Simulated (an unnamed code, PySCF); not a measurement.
HfSiNH4I3 at 10 levels of theory: results, times and hardware

HfSiNH4I3 has 10 atoms, and is taken here as neutral and with spin multiplicity 1.

Neighbour distances include: Hf–I 2.70 to 2.71 Å, Hf–Si 3.33 Å, Hf–N 1.99 Å, Si–N 1.76 Å. Single points, run with the unnamed code. Settings: def2-TZVPP; core potential.

Method     Energy (hartree)  Dipole (D)  Wall time  Hardware                                            Notes
LDA        −1285.12930       2.23        3.6 s      8 threads, AMD EPYC 7R43 (Zen 3)                    also forces
PBE-D4     −1287.88822       2.16        4.9 s      8 threads, AMD EPYC 7R43 (Zen 3)                    also forces
B97M-V     −1287.99482       2.04        19 s       8 threads, AMD EPYC 7R43 (Zen 3)                    also forces
r²SCAN-D4  −1288.43915       2.25        9.2 s      8 threads, AMD EPYC 7R43 (Zen 3)                    also forces
B3LYP-D4   −1288.46272       2.24        12 s       8 threads, AMD EPYC 7R43 (Zen 3)                    also forces
PBE0-D4    −1287.96790       2.24        11 s       8 threads, AMD EPYC 7R43 (Zen 3)                    also forces
ωB97M-V    −1287.93853       2.32        24 s       8 threads, AMD EPYC 7R43 (Zen 3)                    also forces
PBE-QIDH   −1287.33618       –           19 s       8 threads, AMD EPYC 7R43 (Zen 3)
MP2        −1285.66623       –           12 s       8 threads, AMD EPYC 7R43 (Zen 3)
CCSD(T)    −1285.64875       –           24 s       1 × NVIDIA H100 + 2 threads, AMD EPYC 7R13 (Zen 3)

With matching settings and hardware, r²SCAN-D4 took about 1.9 times as long as PBE-D4, and ωB97M-V about 4.9 times. No ratio to PBE-D4 is drawn for PBE-QIDH, MP2 or CCSD(T), since the runs differ in hardware or settings.

Another geometry was used too. Neighbour distances include: Hf–I 2.70 Å, Hf–Si 3.28 Å, Hf–N 1.99 Å, Si–N 1.74 Å. Single points, run with PySCF 2.14.0. Settings: density fitting; core potential. Each run used 8 threads of an Intel Xeon Platinum 8488C (Sapphire Rapids).

Method     Basis                       Energy (hartree)  Correlation energy (hartree)  HOMO–LUMO gap (eV)  Dipole (D)  Notes
PBE-D4     def2-TZVPP (335 functions)  −1287.88807       –                             3.68                2.14
r²SCAN-D4  def2-TZVPP (335 functions)  −1288.43941       –                             4.15                2.23
PBE0-D4    def2-TZVPP (335 functions)  −1287.96828       –                             5.53                2.22
PBE-QIDH   def2-TZVPP (335 functions)  −1287.33674       –                             –                   –           18 frozen orbitals
MP2        def2-TZVPP (335 functions)  −1285.66639       −2.15394                      –                   –           18 frozen orbitals
CCSD(T)    def2-SVP (162 functions)    −1284.20838       −0.91999                      –                   –           18 frozen orbitals

The CCSD(T)/def2-SVP run was launched with:
    python input.py

Each time is the wall time of a single run on a shared host, where other jobs can slow it. Other jobs may have used the GPU too. The unnamed code was a development build of December 2026, and later builds may differ in speed. Unless noted, its times include a search for a lower state from other starts. Results belong to these settings; their convergence is not shown here.
